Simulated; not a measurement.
# How long does HSE06 take for Li7Nb8AlO24?

The system is a supercell of composition Li7Nb8AlO24. A run at the HSE06 level (40 atoms, 1×1×1 shifted k mesh) took 20 s, on 8 threads of an AMD EPYC 9R45 (Zen 5), building on an earlier run. Every run below took under a minute.

Cell: 40 atoms, edges of 5.550, 11.101 and 11.101 Å, angles of 55.7°, 10.90 Å³ per atom. Single points with forces, run with an electronic-structure code. Settings: a 1×1×1 shifted k mesh; no spin polarisation. Hardware for each run: 8 threads of an AMD EPYC 9R45 (Zen 5).

| Method | Basis | Gap (eV) | Largest force (eV/Å) | Wall time | Notes |
| --- | --- | --- | --- | --- | --- |
| PBE | PAW (an earlier set), 550 eV | 0.20 | 0.012 | 2.3 s |  |
| r²SCAN | PAW (an earlier set), 500 eV | 0.23 | 0.181 | 3.0 s |  |
| HSE06 | PAW (an earlier set), 420 eV | 0.70 | 0.502 | 20 s | started from an earlier run; also populations and analysis of states |

No ratio to PBE is drawn for r²SCAN or HSE06, since the runs differ in settings. At one k point in this cell, the results of HSE06 may be off.

The HSE06 run was launched with `dft run input.yaml --threads 8 --pin off --max-ram 19783MiB --backend cpu --events-out ev --progress --plain --runs-dir out`.

Times are wall-clock times, each measured once on a shared host, where other jobs can slow it. The times of the program are those of a development build of December 2026. Gaps lie between the cell's highest filled and lowest empty level on the k mesh. The 1×1×1 mesh is coarse, and a denser one would cost more. Results belong to these settings; their convergence is not shown here.
